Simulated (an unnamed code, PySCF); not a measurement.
# What r²SCAN cost for CH10N2Si3

CH10N2Si3 (SMILES N=C[SiH2]N([SiH3])[SiH3]) has 16 atoms, and is taken here as neutral and with spin multiplicity 1.

Neighbour distances include: Si–N 1.74 to 1.75 Å, Si–C 1.91 Å, C–N 1.26 Å, Si–H 1.46 to 1.47 Å. Single points, computed with the unnamed code. Hardware for each run: 4 threads of an Arm Neoverse V1.
- r²SCAN-D4 (def2-SVP, 146 functions; no search from other starts): 2.2 s; energy −1021.56832 hartree
- HF (STO-3G, 52 functions): 0.22 s; energy −1007.53869 hartree

No ratio is drawn from the two times, since the runs differ in settings.

Another geometry was used too. Neighbour distances include: Si–N 1.75 to 1.76 Å, Si–C 1.90 Å, C–N 1.27 Å, Si–H 1.49 to 1.50 Å. TDDFT calculation with polarisability, computed with PySCF 2.14.0 (with in-house routines). Settings: def2-SVPD (212 functions); density fitting; continuum solvent, acetone; CAM-B3LYP (6 singlets). Result: lowest singlet excitation 4.49 eV, HOMO–LUMO gap 8.86 eV.

The r²SCAN-D4/def2-SVP run was launched with `dft run input.yaml --threads 4 --pin off --max-ram 7830MiB --events-out events.jsonl --progress --plain --runs-dir runs`.

Times are wall-clock times, each measured once on a shared host, where other jobs can slow it. The times of the unnamed code are those of a development build of December 2026. Unless noted, its times include a search for a lower state from other starts. Results belong to these settings; their convergence is not shown here.
